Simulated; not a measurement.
How long does CCSD(T) take for Si3NH9O?

Si3NH9O has 14 atoms, and is taken here as neutral and with spin multiplicity 1. A run at the CCSD(T)/def2-TZVPP level (314 basis functions) took 6.5 s, on one NVIDIA H100 GPU and 4 threads of an AMD EPYC 7R13 (Zen 3). Every run below took under ten seconds.

Neighbour distances include: Si–Si 2.34 to 2.35 Å, Si–O 1.66 Å, Si–N 1.71 Å, Si–H 1.49 Å. The geometry need not be a minimum. Single points, run with an electronic-structure code. Hardware for each run: one NVIDIA H100 GPU and 4 threads of an AMD EPYC 7R13 (Zen 3).

Method     Basis                       Energy (hartree)  Correlation energy (hartree)  HOMO–LUMO gap (eV)  Wall time  Notes
BLYP-D4    def2-TZVPP (314 functions)  −1003.99644       –                             –                   2.3 s
PBE-D4     def2-TZVPP (314 functions)  −1003.42741       –                             –                   2.2 s
B97M-V     def2-TZVPP (314 functions)  −1003.77281       –                             –                   3.8 s
r²SCAN-D4  def2-TZVPP (314 functions)  −1003.87956       –                             –                   2.4 s
B3LYP-D4   def2-TZVPP (314 functions)  −1004.11770       –                             –                   2.8 s
PBE0-D4    def2-TZVPP (314 functions)  −1003.52142       –                             6.87                2.9 s
ωB97M-V    def2-TZVPP (314 functions)  −1003.89781       –                             –                   4.8 s
PBE-QIDH   def2-TZVPP (314 functions)  −1003.23886       –                             –                   4.0 s      17 frozen orbitals
MP2        def2-QZVPP (594 functions)  −1002.44692       −0.89736                      –                   4.6 s      17 frozen orbitals
RPA@PBE    def2-TZVPP (314 functions)  −1002.89683       −1.45549                      –                   3.7 s      17 frozen orbitals
CCSD(T)    def2-TZVPP (314 functions)  −1002.44761       −0.93177                      –                   6.5 s      17 frozen orbitals

No ratio to PBE-D4/def2-TZVPP is drawn for the higher levels, because of different settings or a GPU on a shared host.

The CCSD(T)/def2-TZVPP run was launched with:
    dft run in.yaml --threads 4 --pin off --events-out ev --progress --plain --max-ram 41984MiB --backend cuda --devices 0, --max-vram 37GiB

Each time is the wall time of a single run on a shared host, where other jobs can slow it. Other jobs may have used the GPU too. The program was a development build of December 2026, and later builds may differ in speed. Unless noted, its times include a search for a lower state from other starts. The results hold for the settings shown, and need not be converged.
